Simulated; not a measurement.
# C5H15FHfN2O at 11 levels of theory: results, times and hardware

C5H15FHfN2O has 25 atoms, and is taken here as neutral and with spin multiplicity 1. A run at the CCSD(T)/def2-SVP level (233 basis functions) finished in 26 s, on one NVIDIA H100 GPU and 4 threads of an AMD EPYC 7R13 (Zen 3). Every run below took under a minute.

Neighbour distances include: Hf–F 1.94 Å, Hf–O 1.94 Å, Hf–N 2.03 to 2.04 Å, Hf–C 2.99 Å. Single points, computed with an electronic-structure code. Settings: core potential. Each one ran with one NVIDIA H100 GPU and 4 threads of an AMD EPYC 7R13 (Zen 3).

| Method | Basis | Energy (hartree) | Correlation energy (hartree) | HOMO–LUMO gap (eV) | Dipole (D) | Wall time | Notes |
| --- | --- | --- | --- | --- | --- | --- | --- |
| LDA | def2-TZVPP (545 functions) | −528.52533 | – | 4.47 | – | 7.5 s |  |
| BLYP-D4 | def2-TZVPP (545 functions) | −532.43314 | – | 4.47 | – | 7.5 s |  |
| B97M-V | def2-TZVPP (545 functions) | −532.52414 | – | 4.92 | – | 12 s |  |
| r²SCAN-D4 | def2-TZVPP (545 functions) | −532.35451 | – | 5.15 | 2.35 | 10 s | also forces |
| HSE06-D4 | def2-TZVPP (545 functions) | −532.01167 | – | 5.79 | – | 9.5 s |  |
| PBE0-D4 | def2-TZVPP (545 functions) | −532.03987 | – | 6.54 | – | 11 s |  |
| r²SCAN0-D4 | def2-TZVPP (545 functions) | −532.25284 | – | 7.02 | – | 15 s |  |
| B2PLYP | def2-TZVPP (545 functions) | −532.10718 | – | – | – | 14 s | 9 frozen orbitals |
| MP2 | def2-TZVPP (545 functions) | −531.30949 | −2.13137 | – | – | 14 s | 9 frozen orbitals |
| RPA@PBE | def2-TZVPP (545 functions) | −532.42632 | −3.37616 | – | – | 8.0 s | 9 frozen orbitals |
| CCSD(T) | def2-SVP (233 functions) | −530.40814 | −1.80976 | – | – | 26 s | 9 frozen orbitals |

No ratio to LDA/def2-TZVPP is drawn for the higher levels, because of different settings or a GPU on a shared host. A busy host probably lengthened several of these runs.

The CCSD(T)/def2-SVP run was launched with `dft run in.yaml --threads 4 --pin off --events-out ev --progress --plain --max-ram 46080MiB --backend cuda --devices 0, --max-vram 37GiB`.

Each time is the wall time of a single run on a host shared with other jobs, which makes it rough. Other jobs may have used the GPU too. The program was a development build of December 2026, and later builds may differ in speed. Unless noted, its times include a search for a lower state from other starts. Results belong to these settings; their convergence is not shown here.
